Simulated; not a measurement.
Timings for IrPt3: PBE, CCSD(T) and more

IrPt3 has 4 atoms, and is taken here with a charge of −1 and with spin multiplicity 1. A run at the CCSD(T)/def2-SVPD level (140 basis functions) needed 84 s, on 4 threads of an AMD EPYC 9R45 (Zen 5), building on an earlier run.

Neighbour distances: Pt–Pt 2.68 to 2.69 Å, Ir–Pt 2.43 to 2.44 Å. Single points, computed with an electronic-structure code. Settings: no search from other starts; core potential; started from an earlier run. Hardware for each run: 4 threads of an AMD EPYC 9R45 (Zen 5).

Method     Basis                       Energy (hartree)  Correlation energy (hartree)  HOMO–LUMO gap (eV)  Wall time  Notes
PBE-D4     def2-TZVPD (172 functions)  −462.68309        –                             0.17                1.2 s      also forces
r²SCAN-D4  def2-TZVPD (172 functions)  −462.66570        –                             0.41                1.9 s
HF         def2-TZVPD (172 functions)  −458.60866        –                             5.15                2.3 s
LC-ωPBE    def2-TZVPD (172 functions)  −462.39372        –                             5.62                3.4 s
PBE0-D4    def2-TZVPD (172 functions)  −462.39778        –                             1.90                1.7 s
CCSD(T)    def2-SVPD (140 functions)   −460.17914        −1.60398                      –                   84 s       no frozen orbitals

No ratio to PBE-D4/def2-TZVPD is drawn for the higher levels, since the runs differ in settings. The T1 diagnostic reaches 0.051, so coupled cluster is less dependable here than usual.

The CCSD(T)/def2-SVPD run was launched with:
    dft run in.yaml --threads 4 --pin off --events-out ev --progress --plain --max-ram 3916MiB

Times are wall-clock times, each measured once on a shared host, where other jobs can slow it. The program was a development build of December 2026, and later builds may differ in speed. The results hold for the settings shown, and need not be converged.
